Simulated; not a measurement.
# What PBE and PBE0 cost for SiN2H6

SiN2H6 has 9 atoms, and is taken here as neutral and with spin multiplicity 3, which need not be its ground state. A run at the PBE0-D4/def2-TZVP level (135 basis functions) finished in 2.6 s, on 4 threads of an Arm Neoverse V1.

Neighbour distances: Si–N 1.73 Å, Si–H 1.50 Å, N–H 1.02 Å. Single points, run with an electronic-structure code. Settings: def2-TZVP (135 functions); unrestricted; no search from other starts. Each run used 4 threads of an Arm Neoverse V1.

| Method | Energy (hartree) | Wall time | Notes |
| --- | --- | --- | --- |
| PBE-D4 | −402.21519 | 3.7 s | started from an earlier run |
| r²SCAN-D4 | −402.40633 | 4.3 s | started from an earlier run |
| PBE0-D4 | −402.24040 | 2.6 s |  |

No ratio to PBE-D4 is drawn for r²SCAN-D4 or PBE0-D4, because of different settings or a start from an earlier run.

The PBE0-D4 run was launched with `dft run in.yaml --threads 4 --pin off --events-out ev --progress --plain --max-ram 3916MiB`.

Each time is the wall time of a single run on a host shared with other jobs, which makes it rough. The program was a development build of December 2026, and later builds may differ in speed. The results hold for the settings shown, and need not be converged.
